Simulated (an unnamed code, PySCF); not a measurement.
# C7H9N: results and run times by method

C7H9N (SMILES Cc1ccccc1N) has 17 atoms, and is taken here as neutral and with spin multiplicity 1. A run at the CCSD(T)/def2-TZVPP level (374 basis functions) took 33 s in the unnamed code, on one NVIDIA H100 GPU and 2 threads of an AMD EPYC 7R13 (Zen 3).

Neighbour distances: C–N 1.39 Å, C–C 1.38 to 1.50 Å, N–H 1.01 Å, C–H 1.08 to 1.10 Å. Single points, run with the unnamed code. Each run used one NVIDIA H100 GPU and 2 threads of an AMD EPYC 7R13 (Zen 3).

| Method | Basis | Energy (hartree) | Correlation energy (hartree) | HOMO–LUMO gap (eV) | Dipole (D) | Wall time | Notes |
| --- | --- | --- | --- | --- | --- | --- | --- |
| LDA | def2-TZVPP (374 functions) | −324.08284 | – | 4.01 | – | 6.5 s |  |
| BLYP-D4 | def2-TZVPP (374 functions) | −326.93602 | – | 4.04 | – | 6.0 s |  |
| B97M-V | def2-TZVPP (374 functions) | −327.05581 | – | – | – | 10 s |  |
| r²SCAN-D4 | def2-TZVPP (374 functions) | −326.85929 | – | 4.39 | 1.82 | 5.5 s | also forces |
| CAM-B3LYP-D4 | def2-TZVPP (374 functions) | −326.87855 | – | 8.20 | – | 9.0 s |  |
| HSE06-D4 | def2-TZVPP (374 functions) | −326.64822 | – | 5.17 | – | 9.5 s |  |
| PBE0-D4 | def2-TZVPP (374 functions) | −326.66790 | – | 5.94 | – | 5.5 s |  |
| B2PLYP | def2-TZVPP (374 functions) | −326.75596 | – | – | – | 7.0 s | 8 frozen orbitals |
| MP2 | def2-QZVPP (726 functions) | −326.32894 | −1.42293 | – | – | 12 s | 8 frozen orbitals |
| RPA@PBE | def2-TZVPP (374 functions) | −326.95031 | −2.12866 | – | – | 6.0 s | 8 frozen orbitals |
| CCSD(T) | def2-TZVPP (374 functions) | −326.33217 | −1.44032 | – | – | 33 s | 8 frozen orbitals |

No ratio to LDA/def2-TZVPP is drawn for the higher levels, because of different settings or a GPU on a shared host.

Neighbour distances: C–N 1.39 Å, C–C 1.38 to 1.50 Å, N–H 1.01 Å, C–H 1.08 to 1.10 Å. NMR calculations, computed with PySCF 2.14.0 (with in-house routines). Settings: pcSseg-2 (414 functions); density fitting. Hardware for each run: 2 threads of an Intel Xeon at 2.5 GHz.

| Method | Mean C shielding (ppm) | Mean H shielding (ppm) | HOMO–LUMO gap (eV) |
| --- | --- | --- | --- |
| KT3 | 74.4 | 27.13 | 4.10 |
| B97-2 | 69.2 | 27.03 | 5.64 |

The CCSD(T)/def2-TZVPP run was launched with `dft run in.yaml --threads 2 --pin off --events-out ev --progress --plain --max-ram 32768MiB --backend cuda --devices 0, --max-vram 18GiB`.

Times are wall-clock times, each measured once on a host shared with other jobs, which makes it rough. Other jobs may have used the GPU too. The times of the unnamed code are those of a development build of December 2026. Unless noted, its times include a search for a lower state from other starts. The results hold for the settings shown, and need not be converged.
